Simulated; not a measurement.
# What r²SCAN and PBE0 cost for SiSeOClF

SiSeOClF (SMILES F[Si]1(Cl)O[Se]1) has 5 atoms, and is taken here as neutral and with spin multiplicity 3, which need not be its ground state. A run at the PBE0/def2-TZVPD level (226 basis functions) needed 20 s, on 1 thread of an Intel Xeon 6975P-C (Granite Rapids). Every run below took under a minute.

Neighbour distances include: Si–Se 2.21 Å, Se–O 2.02 Å, Si–Cl 2.03 Å, Si–F 1.60 Å. Single point, run with an electronic-structure code. Settings: def2-TZVPD (226 functions); unrestricted. PBE0 took 20 s on 1 thread of an Intel Xeon 6975P-C (Granite Rapids). Result: energy −3325.76437 hartree.

Another geometry was used too. Neighbour distances include: Si–Se 2.22 Å, Se–O 2.00 Å, Si–Cl 1.97 Å, Si–F 1.60 Å. Single point, computed with an electronic-structure code. Settings: def2-SVP (96 functions); unrestricted; no search from other starts. r²SCAN-D4 took 3.6 s on 1 thread of an Intel Xeon 6975P-C (Granite Rapids). Result: energy −3325.56575 hartree.

The PBE0/def2-TZVPD run was launched with `dft run input.yaml --threads 1 --pin off --max-ram 2610MiB --events-out events.jsonl --progress --plain --runs-dir runs`.

Each time is the wall time of a single run on a host shared with other jobs, which makes it rough. The program was a development build of December 2026, and later builds may differ in speed. Unless noted, its times include a search for a lower state from other starts. The results hold for the settings shown, and need not be converged.
